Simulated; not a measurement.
# The cost of calculations on Al6S

Al6S has 7 atoms, and is taken here as neutral and with spin multiplicity 3, which need not be its ground state. A run at the PBE0-D4/def2-TZVP level (259 basis functions) needed 99 s, on 4 threads of an Arm Neoverse V2. Every run below took under five minutes.

Neighbour distances: Al–S 2.45 to 2.75 Å, Al–Al 2.51 to 2.84 Å. Single points, run with an electronic-structure code. Settings: def2-TZVP (259 functions); unrestricted; no search from other starts. Each one ran with 4 threads of an Arm Neoverse V2.

| Method | Energy (hartree) | Wall time | Notes |
| --- | --- | --- | --- |
| PBE-D4 | −1851.94133 | 10 s | started from an earlier run |
| r²SCAN-D4 | −1852.69449 | 64 s | started from an earlier run |
| PBE0-D4 | −1852.07973 | 99 s |  |

No ratio to PBE-D4 is drawn for r²SCAN-D4 or PBE0-D4, because of different settings or a start from an earlier run.

The PBE0-D4 run was launched with `dft run in.yaml --threads 4 --pin off --events-out ev --progress --plain --max-ram 4787MiB`.

Times are wall-clock times, each measured once on a host shared with other jobs, which makes it rough. The program was a development build of December 2026, and later builds may differ in speed. The results hold for the settings shown, and need not be converged.
